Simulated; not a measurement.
How long does CCSD(T) take for PbS3?

PbS3 has 4 atoms, and is taken here with a charge of −1 and with spin multiplicity 2. A run at the CCSD(T)/def2-SVPD level (113 basis functions) needed 27 s, on 4 threads of an Arm Neoverse V2, building on an earlier run. Every run below took under a minute.

Neighbour distances: Pb–S 2.42 to 3.02 Å, S–S 2.03 Å. Single points, computed with an electronic-structure code. Settings: unrestricted; no search from other starts; core potential; started from an earlier run. Each one ran with 4 threads of an Arm Neoverse V2.

Method     Basis                       Energy (hartree)  Correlation energy (hartree)  Wall time  Notes
PBE-D4     def2-TZVPD (194 functions)  −1387.17269       –                             4.0 s
r²SCAN-D4  def2-TZVPD (194 functions)  −1387.64585       –                             9.5 s
B3LYP-D4   def2-TZVPD (194 functions)  −1387.76328       –                             7.5 s      also forces
LC-ωPBE    def2-TZVPD (194 functions)  −1387.28306       –                             11 s
PBE0-D4    def2-TZVPD (194 functions)  −1387.21935       –                             7.0 s
MP2        def2-TZVPD (194 functions)  −1385.48830       −0.91407                      6.0 s      19 frozen orbitals
RPA@PBE    def2-TZVPD (194 functions)  −1385.86169       −1.35677                      7.5 s      19 frozen orbitals
CCSD(T)    def2-SVPD (113 functions)   −1384.74718       −0.57506                      27 s       19 frozen orbitals

No ratio to PBE-D4/def2-TZVPD is drawn for the higher levels, because of different settings or a start from an earlier run.

The CCSD(T)/def2-SVPD run was launched with:
    dft run in.yaml --threads 4 --pin off --events-out ev --progress --plain --max-ram 4787MiB

Times are wall-clock times, each measured once on a host shared with other jobs, which makes it rough. The program was a development build of December 2026, and later builds may differ in speed. Results belong to these settings; their convergence is not shown here.
